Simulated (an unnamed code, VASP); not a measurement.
# Sr4Pb4Te8: results and run times by method

The system is an interface cell of composition Sr4Pb4Te8. A run at the HSE06 level (16 atoms, 4×4×1 k mesh) needed 12 s in the unnamed code, on one NVIDIA H100 GPU and 2 threads of an AMD EPYC 7R13 (Zen 3).

Cell: 16 atoms, edges of 4.646, 4.646 and 26.548 Å, angles of 90°. Single points, run with the unnamed code. Settings: no spin polarisation. Each one ran with one NVIDIA H100 GPU and 2 threads of an AMD EPYC 7R13 (Zen 3).

| Method | Basis | k mesh | Gap (eV) | Largest force (eV/Å) | Wall time | Notes |
| --- | --- | --- | --- | --- | --- | --- |
| r²SCAN | PAW (an earlier set), 500 eV | 6×6×1 | 1.55 | 0.030 | 3.1 s | also forces |
| HSE06 | PAW (an earlier set), 420 eV | 4×4×1 | 1.70 | – | 12 s |  |

No cost ratio is given, since the runs differ in settings.

The cell is the same as above. Single points with forces and stress, computed with VASP 6.6.1. Settings: a 6×6×1 k mesh; no spin polarisation.

| Method | Basis | Gap (eV) | Largest force (eV/Å) | Hardware | Notes |
| --- | --- | --- | --- | --- | --- |
| PBE | PAW (Pb_d, Sr_sv, Te), 400 eV | 1.28 | 0.011 | 1 MPI rank, Intel Xeon 6975P-C (Granite Rapids) | also fields on a grid |
| r²SCAN | PAW (Pb_d, Sr_sv, Te), 440 eV | 1.55 | 0.030 | 1 MPI rank, Intel Xeon |  |

r²SCAN includes a first step with PBE.

Each step of the r²SCAN (VASP) run was launched with `mpirun -np 1 vasp_std > vasp.out`.

Times are wall-clock times, each measured once on a host shared with other jobs, which makes it rough. Other jobs may have used the GPU too. The times of the unnamed code are those of a development build of December 2026. Gaps lie between the cell's highest filled and lowest empty level on the k mesh. Results belong to these settings; their convergence is not shown here.
